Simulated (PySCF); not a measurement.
# How long does B3LYP take for C4H9NSi2?

C4H9NSi2 (SMILES C#CC1C[SiH2]N[SiH2]1) has 16 atoms, and is taken here as neutral and with spin multiplicity 1. An NMR calculation at the B3LYP/pcSseg-1 level (178 basis functions) needed 22 s in PySCF, on 1 thread of an Arm Neoverse V1. Every run below took under a minute.

Neighbour distances include: Si–N 1.73 to 1.74 Å, Si–C 1.90 to 1.92 Å, C–C 1.20 to 1.54 Å, Si–H 1.46 to 1.47 Å. NMR calculations, computed with PySCF 2.14.0 (with in-house routines). Settings: density fitting. Each run used 1 thread of an Arm Neoverse V1.

| Method | Basis | Mean C shielding (ppm) | Mean H shielding (ppm) | HOMO–LUMO gap (eV) | Wall time | Notes |
| --- | --- | --- | --- | --- | --- | --- |
| B3LYP | pcSseg-1 (178 functions) | 133.0 | 28.99 | 7.20 | 22 s |  |
| CAM-B3LYP | 6-31G* (124 functions) | 152.6 | 29.63 | 9.84 | 18 s |  |
| PBE0 | pcSseg-1 (178 functions) | 137.8 | 28.81 | 7.63 | 24 s | also field gradients |

No ratio to B3LYP/pcSseg-1 is drawn for CAM-B3LYP/6-31G* or PBE0/pcSseg-1, since the runs differ in settings.

Times are wall-clock times, each measured once on a shared host, where other jobs can slow it. Results belong to these settings; their convergence is not shown here.
